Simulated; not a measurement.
# How long does r²SCAN take for CH3ClSi3?

CH3ClSi3 has 8 atoms, and is taken here as neutral and with spin multiplicity 1. A run at the r²SCAN-D4/def2-SVP level (101 basis functions) needed 2.0 s, on 2 threads of an Arm Neoverse V1. Every run below took under ten seconds.

Neighbour distances include: Si–Cl 2.12 Å, Si–Si 2.29 Å, Si–C 1.78 to 1.86 Å, Si–H 1.48 Å. Single points, computed with an electronic-structure code. Each one ran with 2 threads of an Arm Neoverse V1.
- r²SCAN-D4 (def2-SVP, 101 functions; no search from other starts): 2.0 s; energy −1367.94440 hartree
- HF (STO-3G, 44 functions): 0.22 s; energy −1350.43898 hartree

No cost ratio is given, since the runs differ in settings.

The r²SCAN-D4/def2-SVP run was launched with `dft run input.yaml --threads 2 --pin off --max-ram 4350MiB --events-out events.jsonl --progress --plain --runs-dir runs`.

Each time is the wall time of a single run on a host shared with other jobs, which makes it rough. The program was a development build of December 2026, and later builds may differ in speed. Unless noted, its times include a search for a lower state from other starts. The results hold for the settings shown, and need not be converged.
